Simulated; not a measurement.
# The cost of calculations on C2H8F2Si2

C2H8F2Si2 (SMILES C[SiH](F)C[SiH2]F) has 14 atoms, and is taken here as neutral and with spin multiplicity 1. A run at the CCSD(T)/def2-SVP level (132 basis functions) finished in 16 s, on 4 threads of an Arm Neoverse V1.

Neighbour distances: Si–F 1.64 Å, Si–C 1.86 to 1.88 Å, Si–H 1.49 Å, C–H 1.10 to 1.11 Å. Single points, run with an electronic-structure code. Each one ran with 4 threads of an Arm Neoverse V1.

| Method | Basis | Energy (hartree) | Correlation energy (hartree) | HOMO–LUMO gap (eV) | Dipole (D) | Wall time | Notes |
| --- | --- | --- | --- | --- | --- | --- | --- |
| PBE0 | def2-SVPD (198 functions) | −858.93440 | – | 8.89 | 1.33 | 5.1 s | also forces |
| MP2 | def2-TZVPP (320 functions) | −858.54562 | −1.09849 | – | – | 6.3 s | 14 frozen orbitals |
| CCSD(T) | def2-SVP (132 functions) | −857.81988 | −0.93294 | – | – | 16 s | 14 frozen orbitals |

No ratio to PBE0/def2-SVPD is drawn for MP2/def2-TZVPP or CCSD(T)/def2-SVP, since the runs differ in settings.

Another geometry was used too. Neighbour distances: Si–F 1.61 to 1.62 Å, Si–C 1.89 to 1.90 Å, Si–H 1.46 Å, C–H 1.09 Å. Single point, run with an electronic-structure code. Settings: def2-SVP (132 functions); no search from other starts. r²SCAN-D4 took 1.8 s on 4 threads of an Arm Neoverse V1. Result: energy −859.25356 hartree.

The CCSD(T)/def2-SVP run was launched with `dft run input.yaml --threads 4 --pin off --max-ram 7830MiB --events-out events.jsonl --progress --plain --runs-dir runs`.

Times are wall-clock times, each measured once on a shared host, where other jobs can slow it. The program was a development build of December 2026, and later builds may differ in speed. Unless noted, its times include a search for a lower state from other starts. The results hold for the settings shown, and need not be converged.
